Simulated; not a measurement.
# CH5BOSi: results and run times by method

CH5BOSi has 9 atoms, and is taken here as neutral and with spin multiplicity 1. A run at the CCSD(T)/def2-TZVPP level (205 basis functions) needed 70 s, on 2 threads of an Arm Neoverse V1. Every run below took under five minutes.

Neighbour distances include: Si–C 1.68 Å, B–C 1.35 Å, Si–H 1.48 Å, O–H 0.96 to 0.97 Å. No bond of normal length joins CH3BSi and H2O, which come within 2.22 Å. Single points, computed with an electronic-structure code. Settings: def2-TZVPP (205 functions). Each run used 2 threads of an Arm Neoverse V1.

| Method | Energy (hartree) | Correlation energy (hartree) | HOMO–LUMO gap (eV) | Wall time | Notes |
| --- | --- | --- | --- | --- | --- |
| PBE-D4 | −430.31598 | – | – | 2.1 s |  |
| r²SCAN-D4 | −430.53157 | – | – | 4.5 s |  |
| B3LYP-D4 | −430.68414 | – | – | 2.7 s |  |
| PBE0-D4 | −430.34884 | – | 4.14 | 2.8 s |  |
| ωB97M-V | −430.55610 | – | – | 10 s |  |
| CCSD(T) | −429.90594 | −0.68991 | – | 70 s | 8 frozen orbitals |

On like hardware and at like settings, r²SCAN-D4 took about 2.1 times as long as PBE-D4, ωB97M-V about 4.7 times and CCSD(T) about 33 times.

The CCSD(T) run was launched with `dft run in.yaml --threads 2 --pin off --events-out ev --progress --plain --max-ram 4352MiB`.

Each time is the wall time of a single run on a shared host, where other jobs can slow it. The times of the program are those of a development build of December 2026. Unless noted, its times include a search for a lower state from other starts. Results belong to these settings; their convergence is not shown here.
